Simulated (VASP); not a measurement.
# Timings for Ni2C: PBE and r²SCAN

The system is a crystal of composition Ni2C. A run at the r²SCAN level (6 atoms, 10×10×10 k mesh) finished in 6.3 min in VASP, with 1 MPI rank on an AMD EPYC (Zen 5).

Starting cell: 6 atoms, space group Fd-3m, edges of 4.518 Å, angles of 60°, 10.87 Å³ per atom. Relaxation of cell and atoms, run with VASP 6.6.1. Settings: plane waves to 600 eV with PAW (C, Ni); a 10×10×10 k mesh; no spin polarisation. PBE took 2.9 min with 1 MPI rank on an Intel Xeon. Result: relaxed volume 10.84 Å³/atom, no gap.

Another cell: 6 atoms, space group Fd-3m, edges of 4.289 Å, angles of 60°, 9.30 Å³ per atom. Single point with fields on a grid, run with VASP 6.6.1. Settings: plane waves to 660 eV with PAW (C, Ni); a 10×10×10 k mesh; no spin polarisation. r²SCAN took 6.3 min with 1 MPI rank on an AMD EPYC (Zen 5). Result: no gap, pressure 28.2 GPa.

The time of r²SCAN includes a first step with PBE, which took 80 s.

Each step of the r²SCAN run was launched with `mpirun -np 1 vasp_std > vasp.out`.

Each time is the wall time of a single run on a host shared with other jobs, which makes it rough. Results belong to these settings; their convergence is not shown here.
